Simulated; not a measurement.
# How long does B3LYP take for GeSiSbH6OCl?

GeSiSbH6OCl (SMILES O[SiH2][SbH][GeH2][Cl]) has 11 atoms, and is taken here as neutral and with spin multiplicity 1. A geometry optimisation at the B3LYP-D4/def2-SVP level (138 basis functions) took 1.8 min, on 2 threads of an Arm Neoverse V2.

Neighbour distances at the start include: Ge–Sb 2.49 Å, Si–Sb 2.52 Å, Ge–Cl 2.18 Å, Si–O 1.70 Å. Geometry optimisations, run with an electronic-structure code. Settings: def2-SVP (138 functions); core potential.
- PBE-D4: 77 s on 2 threads of an Arm Neoverse V1; energy −3144.58013 hartree, dipole 1.72 D
- B3LYP-D4: 1.8 min on 2 threads of an Arm Neoverse V2; energy −3145.49797 hartree, dipole 1.73 D

No ratio is drawn from the two times, since the runs differ in hardware.

The B3LYP-D4 run was launched with `dft run input.yaml --threads 2 --pin off --max-ram 3072MiB --backend cpu --events-out ev --progress --plain --runs-dir out`.

Each time is the wall time of a single run on a host shared with other jobs, which makes it rough. The times of the program are those of a development build of December 2026. Unless noted, its times include a search for a lower state from other starts. Results belong to these settings; their convergence is not shown here.
